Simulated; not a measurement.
# How long does CCSD(T) take for Si2N2H8O2?

Si2N2H8O2 (SMILES N[SiH2]O[SiH](N)O) has 14 atoms, and is taken here as neutral and with spin multiplicity 1. A run at the CCSD(T)/def2-TZVPP level (320 basis functions) needed 8.5 s, on one NVIDIA H100 GPU and 2 threads of an AMD EPYC 7R13 (Zen 3). Every run below took under ten seconds.

Neighbour distances include: Si–O 1.63 to 1.64 Å, Si–N 1.72 to 1.73 Å, Si–H 1.48 to 1.49 Å, O–H 0.97 Å. Single points, run with an electronic-structure code. Hardware for each run: one NVIDIA H100 GPU and 2 threads of an AMD EPYC 7R13 (Zen 3).

| Method | Basis | Energy (hartree) | Correlation energy (hartree) | HOMO–LUMO gap (eV) | Dipole (D) | Wall time | Notes |
| --- | --- | --- | --- | --- | --- | --- | --- |
| PBE-D4 | def2-TZVPP (320 functions) | −843.51858 | – | 5.86 | 2.92 | 2.1 s | also forces |
| r²SCAN-D4 | def2-TZVPP (320 functions) | −843.93315 | – | 6.78 | 2.95 | 2.7 s | also forces |
| B3LYP-D4 | def2-TZVPP (320 functions) | −844.18195 | – | 7.58 | 2.92 | 2.1 s | also forces |
| PBE0-D4 | def2-TZVPP (320 functions) | −843.58744 | – | 8.13 | – | 1.9 s |  |
| ωB97X-V | def2-TZVPP (320 functions) | −843.93859 | – | 12.50 | – | 4.2 s |  |
| B2PLYP | def2-TZVPP (320 functions) | −843.69568 | – | – | – | 3.8 s | 14 frozen orbitals |
| MP2 | def2-QZVPP (608 functions) | −842.80058 | −1.23794 | – | – | 3.5 s | 14 frozen orbitals |
| CCSD(T) | def2-TZVPP (320 functions) | −842.76212 | −1.23195 | – | – | 8.5 s | 14 frozen orbitals |

No ratio to PBE-D4/def2-TZVPP is drawn for the higher levels, because of different settings or a GPU on a shared host.

The CCSD(T)/def2-TZVPP run was launched with `dft run in.yaml --threads 2 --pin off --events-out ev --progress --plain --max-ram 22528MiB --backend cuda --devices 0, --max-vram 18GiB`.

Times are wall-clock times, each measured once on a shared host, where other jobs can slow it. Other jobs may have used the GPU too. The program was a development build of December 2026, and later builds may differ in speed. Unless noted, its times include a search for a lower state from other starts. The results hold for the settings shown, and need not be converged.
